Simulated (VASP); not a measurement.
# PaBi: results and run times by method

The system is a crystal of composition PaBi. A run at the r²SCAN level (2 atoms, 10×10×10 k mesh) took 30 min in VASP, with 1 MPI rank on an AMD EPYC (Zen 5).

Cell: 2 atoms, space group Pm-3m, edges of 3.804 Å, angles of 90°, 27.53 Å³ per atom. Single points with populations and fields on a grid, computed with VASP 6.6.1. Settings: a 10×10×10 k mesh; spin-polarised.

| Method | Basis | Gap (eV) | Pressure (GPa) | Wall time | Hardware |
| --- | --- | --- | --- | --- | --- |
| PBE | PAW (Bi_d, Pa), 500 eV | none | −0.2 | 2.8 min | 1 MPI rank, Intel Xeon |
| r²SCAN | PAW (Bi_d, Pa), 800 eV | none | −0.8 | 30 min | 1 MPI rank, AMD EPYC (Zen 5) |

No cost ratio is given, since the runs differ in hardware and settings. The time of r²SCAN includes a first step with PBE, which took 4.7 min.

Each step of the r²SCAN run was launched with `mpirun -np 1 vasp_std > vasp.out`.

Times are wall-clock times, each measured once on a host shared with other jobs, which makes it rough. Results belong to these settings; their convergence is not shown here.
